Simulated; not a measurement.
# How long does CCSD(T) take for C3H6OSe?

C3H6OSe (SMILES O=CCC[SeH]) has 11 atoms, and is taken here as neutral and with spin multiplicity 1. A run at the CCSD(T)/def2-SVP level (118 basis functions) took 21 s, on 2 threads of an Intel Xeon at 2.7 GHz.

Neighbour distances include: C–Se 1.98 Å, C–O 1.21 Å, C–C 1.52 to 1.53 Å, Se–H 1.49 Å. Single points, run with an electronic-structure code. Each run used 2 threads of an Intel Xeon at 2.7 GHz.
- MP2 (def2-TZVPP, 256 functions; 13 frozen orbitals): 9.6 s; energy −2592.86954 hartree, correlation energy −1.00876 hartree
- CCSD(T) (def2-SVP, 118 functions; 13 frozen orbitals): 21 s; energy −2592.24218 hartree, correlation energy −0.90118 hartree

No ratio is drawn from the two times, since the runs differ in settings.

Another geometry was used too. Neighbour distances include: C–Se 1.98 Å, C–O 1.20 Å, C–C 1.50 to 1.52 Å, Se–H 1.45 Å. Single point, run with an electronic-structure code. Settings: def2-SVP (118 functions); no search from other starts. r²SCAN-D4 took 2.2 s on 2 threads of an Intel Xeon at 2.7 GHz. Result: energy −2594.13313 hartree.

The CCSD(T)/def2-SVP run was launched with `dft run input.yaml --threads 2 --pin off --max-ram 4350MiB --events-out events.jsonl --progress --plain --runs-dir runs`.

Each time is the wall time of a single run on a host shared with other jobs, which makes it rough. The program was a development build of December 2026, and later builds may differ in speed. Unless noted, its times include a search for a lower state from other starts. Results belong to these settings; their convergence is not shown here.
